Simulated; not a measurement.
# How long does HSE06 take for W32HSe63?

The system is a supercell of composition W32HSe63 with a charge of +1 per cell. A run at the HSE06 level (96 atoms, 1×1×1 shifted k mesh) finished in 77 s, on one NVIDIA H100 GPU and 4 threads of an AMD EPYC 7R13 (Zen 3), building on an earlier run. Every run below took under five minutes.

Cell: 96 atoms, edges of 13.000, 13.000 and 12.826 Å, angles of 90°, 90° and 120°, 19.55 Å³ per atom. Single points with forces, computed with an electronic-structure code. Settings: no spin polarisation. Hardware for each run: one NVIDIA H100 GPU and 4 threads of an AMD EPYC 7R13 (Zen 3).

| Method | Basis | k mesh | Gap (eV) | Largest force (eV/Å) | Wall time | Notes |
| --- | --- | --- | --- | --- | --- | --- |
| PBE | PAW (an earlier set), 420 eV | 2×2×2 shifted | 0.65 | 0.069 | 38 s | started from an earlier run; also populations and analysis of states |
| r²SCAN | PAW (an earlier set), 500 eV | 1×1×1 shifted | 0.83 | 0.386 | 4.7 s |  |
| HSE06 | PAW (an earlier set), 420 eV | 1×1×1 shifted | 1.21 | 0.582 | 77 s | started from an earlier run; also populations and analysis of states |

No ratio to PBE is drawn for r²SCAN or HSE06, since the runs differ in settings.

Times are wall-clock times, each measured once on a shared host, where other jobs can slow it. Other jobs may have used the GPU too. The times of the program are those of a development build of December 2026. Gaps lie between the cell's highest filled and lowest empty level on the k mesh. The results hold for the settings shown, and need not be converged.
